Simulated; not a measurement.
# Hg4O5 at 3 levels of theory: results, times and hardware

Hg4O5 has 9 atoms, and is taken here as neutral and with spin multiplicity 3, which need not be its ground state. A run at the PBE0-D4/def2-TZVP level (327 basis functions) needed 40 s, on 4 threads of an Arm Neoverse V1. Every run below took under a minute.

Neighbour distances: Hg–Hg 3.00 to 3.15 Å, Hg–O 2.00 to 2.17 Å, O–O 1.27 to 1.31 Å. No bond of normal length joins Hg4O3 and O2, which come within 1.82 Å. Single points, computed with an electronic-structure code. Settings: def2-TZVP (327 functions); unrestricted; no search from other starts; core potential. Hardware for each run: 4 threads of an Arm Neoverse V1.

| Method | Energy (hartree) | Wall time | Notes |
| --- | --- | --- | --- |
| PBE-D4 | −989.80619 | 18 s | started from an earlier run |
| r²SCAN-D4 | −990.09092 | 42 s | started from an earlier run |
| PBE0-D4 | −989.55902 | 40 s |  |

No ratio to PBE-D4 is drawn for r²SCAN-D4 or PBE0-D4, because of different settings or a start from an earlier run. ⟨S²⟩ of the unrestricted determinant reaches 2.43, against 2.00 for a pure spin state.

The PBE0-D4 run was launched with `dft run in.yaml --threads 4 --pin off --events-out ev --progress --plain --max-ram 4787MiB`.

Times are wall-clock times, each measured once on a host shared with other jobs, which makes it rough. The program was a development build of December 2026, and later builds may differ in speed. Results belong to these settings; their convergence is not shown here.
